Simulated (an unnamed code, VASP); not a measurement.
# CdSnAs2 at 5 levels of theory: results, times and hardware

The system is a crystal of composition CdSnAs2. A run at the HSE06 level (4 atoms, 6×6×4 k mesh) finished in 15 min in the unnamed code, on 2 threads of an Intel Xeon at 2.5 GHz (Skylake/Cascade Lake).

Cell: 4 atoms, space group P3m1, edges of 4.330, 4.330 and 7.076 Å, angles of 90°, 90° and 120°, 28.72 Å³ per atom. Single points with forces and stress, computed with the unnamed code. Settings: no spin polarisation.

| Method | Basis | k mesh | Gap (eV) | Pressure (GPa) | Largest force (eV/Å) | Wall time | Hardware | Notes |
| --- | --- | --- | --- | --- | --- | --- | --- | --- |
| PBE | PAW, 420 eV | 12×12×4 | none | 1.8 | 0.199 | 42 s | 2 threads, Intel Xeon at 2.5 GHz (Skylake/Cascade Lake) | also bands on a path and fields on a grid |
| r²SCAN | PAW, 500 eV | 6×6×4 | none | 0.0 | 0.005 | 12 s | 4 threads, Arm Neoverse N1 |  |
| HSE06 | PAW, 420 eV | 6×6×4 | none | 0.0 | 0.063 | 15 min | 2 threads, Intel Xeon at 2.5 GHz (Skylake/Cascade Lake) | also bands on a path |
| PBE0 | PAW, 420 eV | 6×6×4 | none | −0.2 | 0.091 | 12 min | 2 threads, Intel Xeon at 2.5 GHz (Skylake/Cascade Lake) |  |

No ratio to PBE is drawn for r²SCAN, HSE06 or PBE0, since the runs differ in hardware or settings.

Starting cell: 4 atoms, space group P3m1, edges of 4.383, 4.383 and 7.150 Å, angles of 90°, 90° and 120°, 29.73 Å³ per atom. Relaxations of cell and atoms, run with VASP 6.6.1. Settings: a 6×6×4 k mesh; no spin polarisation. Each one ran with 1 MPI rank on an Intel Xeon.

| Method | Basis | Relaxed volume (Å³/atom) | Gap (eV) |
| --- | --- | --- | --- |
| PBEsol | PAW (As, Cd, Sn_d), 500 eV | 28.28 | none |
| r²SCAN | PAW (As, Cd, Sn_d), 550 eV | 28.78 | none |

r²SCAN includes a first relaxation with PBE.

Starting cell: 4 atoms, space group P3m1, edges of 4.330, 4.330 and 7.076 Å, angles of 90°, 90° and 120°, 28.72 Å³ per atom. Relaxation of cell and atoms, computed with VASP 6.6.1. Settings: plane waves to 500 eV with PAW (As, Cd, Sn_d); a 6×6×2 k mesh; no spin polarisation. HSE06 result: relaxed volume 28.73 Å³/atom, no gap.

HSE06 includes a first relaxation with PBE.

The HSE06 (unnamed code) run was launched with `dft run input.yaml --threads 2 --pin off --max-ram 2211MiB --backend cpu --events-out ev --progress --plain --runs-dir out`.

Each time is the wall time of a single run on a host shared with other jobs, which makes it rough. The times of the unnamed code are those of a development build of December 2026. Results belong to these settings; their convergence is not shown here.
